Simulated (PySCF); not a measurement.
# C10H18OSi: results and run times by method

C10H18OSi (SMILES C=C[Si](C=C)(C=C)OC(C)(C)C) has 30 atoms, and is taken here as neutral and with spin multiplicity 1. An NMR calculation at the B3LYP/pcSseg-1 level (301 basis functions) finished in 43 s in PySCF, on 2 threads of an Intel Xeon 6975P-C (Granite Rapids). Every run below took under a minute.

Neighbour distances include: Si–O 1.67 Å, Si–C 1.87 to 1.88 Å, C–O 1.42 Å, C–C 1.34 to 1.53 Å. NMR calculations, run with PySCF 2.14.0 (with in-house routines). Settings: pcSseg-1 (301 functions); density fitting. Hardware for each run: 2 threads of an Intel Xeon 6975P-C (Granite Rapids).

| Method | Mean C shielding (ppm) | Mean H shielding (ppm) | HOMO–LUMO gap (eV) | Wall time | Notes |
| --- | --- | --- | --- | --- | --- |
| B3LYP | 75.1 | 27.64 | 6.33 | 43 s |  |
| PBE0 | 80.5 | 27.47 | 6.75 | 59 s | also field gradients and fields on a grid |

No cost ratio is given, since the runs differ in settings.

Times are wall-clock times, each measured once on a shared host, where other jobs can slow it. Results belong to these settings; their convergence is not shown here.
